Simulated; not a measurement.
# Timings for CH3Si2: PBE, CCSD(T) and more

CH3Si2 has 6 atoms, and is taken here as neutral and with spin multiplicity 2. A run at the CCSD(T)/def2-TZVPP level (157 basis functions) took 1.9 min, on 2 threads of an Arm Neoverse N1. Every run below took under five minutes.

Neighbour distances: Si–Si 2.26 Å, Si–C 1.70 Å, Si–H 1.53 Å, C–H 1.09 Å. Single points, computed with an electronic-structure code. Settings: def2-TZVPP (157 functions); unrestricted. Each one ran with 2 threads of an Arm Neoverse N1.
- PBE-D4: 5.5 s; energy −618.44840 hartree
- r²SCAN-D4: 16 s; energy −618.71141 hartree
- B3LYP-D4: 8.5 s; energy −618.83967 hartree
- PBE0-D4: 9.5 s; energy −618.49780 hartree
- ωB97M-V: 25 s; energy −618.72084 hartree
- CCSD(T) (11 frozen orbitals): 1.9 min; energy −617.79800 hartree, correlation energy −0.42912 hartree

No ratio to PBE-D4 is drawn for the higher levels, because of different settings or searches for a lower state. ⟨S²⟩ of the unrestricted determinant reaches 1.10, against 0.75 for a pure spin state. The T1 diagnostic reaches 0.059, so coupled cluster is less dependable here than usual.

The CCSD(T) run was launched with `dft run in.yaml --threads 2 --pin off --events-out ev --progress --plain --max-ram 4352MiB`.

Times are wall-clock times, each measured once on a shared host, where other jobs can slow it. The program was a development build of December 2026, and later builds may differ in speed. Unless noted, its times include a search for a lower state from other starts. The results hold for the settings shown, and need not be converged.
